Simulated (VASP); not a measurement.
# The cost of calculations on CsCoS2

The system is a crystal of composition CsCoS2. A run at the r²SCAN+U level (8 atoms, 3×3×4 k mesh) took 29 min in VASP, with 1 MPI rank on an AMD EPYC (Zen 5).

Cell: 8 atoms, space group C2/c, edges of 6.873, 6.873 and 5.580 Å, angles of 78.3°, 78.3° and 116°, 27.37 Å³ per atom. Single point with forces, stress and populations, computed with VASP 6.6.1. Settings: plane waves to 660 eV with PAW (Co, Cs_sv, S); a 3×3×4 k mesh; spin-polarised. r²SCAN+U (U = 4.87 eV on Co) took 29 min with 1 MPI rank on an AMD EPYC (Zen 5). Result: no gap, pressure 0.9 GPa, largest force 0.772 eV/Å, net moment 6.43 μB.

The forces show that the atoms are well away from equilibrium. The time of r²SCAN+U includes a first step with PBE, which took 10 min.

Another cell: 8 atoms, space group C2/c, edges of 7.008, 7.008 and 5.789 Å, angles of 78.3°, 78.3° and 117.4°, 29.05 Å³ per atom. Single point with forces, stress and populations, computed with VASP 6.6.1. Settings: plane waves to 600 eV with PAW (Co, Cs_sv, S); a 3×3×4 k mesh; spin-polarised; symmetry off. PBE took 11 min with 1 MPI rank on an AMD EPYC (Zen 5). Result: no gap, pressure −1.6 GPa, largest force 0.658 eV/Å, net moment 0.30 μB.

The forces show that the atoms are well away from equilibrium.

Each step of the r²SCAN+U run was launched with `mpirun -np 1 vasp_std > vasp.out`.

Each time is the wall time of a single run on a host shared with other jobs, which makes it rough. The results hold for the settings shown, and need not be converged.
